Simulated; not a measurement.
# Au2Si2: results and run times by method

Au2Si2 has 4 atoms, and is taken here with a charge of +1 and with spin multiplicity 2. A run at the PBE0-D4/def2-TZVP level (154 basis functions) finished in 8.0 s, on 4 threads of an Arm Neoverse N1, building on an earlier run.

Neighbour distances: Au–Au 3.24 Å, Au–Si 2.47 Å, Si–Si 2.36 Å. Single points, computed with an electronic-structure code. Settings: def2-TZVP (154 functions); unrestricted; no search from other starts; core potential; started from an earlier run. Each run used 4 threads of an Arm Neoverse N1.

| Method | Energy (hartree) | Wall time |
| --- | --- | --- |
| PBE-D4 | −850.06558 | 5.5 s |
| r²SCAN-D4 | −850.32091 | 16 s |
| PBE0-D4 | −850.00436 | 8.0 s |

No ratio to PBE-D4 is drawn for r²SCAN-D4 or PBE0-D4, because of a start from an earlier run.

The PBE0-D4 run was launched with `dft run in.yaml --threads 4 --pin off --events-out ev --progress --plain --max-ram 3916MiB`.

Each time is the wall time of a single run on a shared host, where other jobs can slow it. The times of the program are those of a development build of December 2026. Results belong to these settings; their convergence is not shown here.
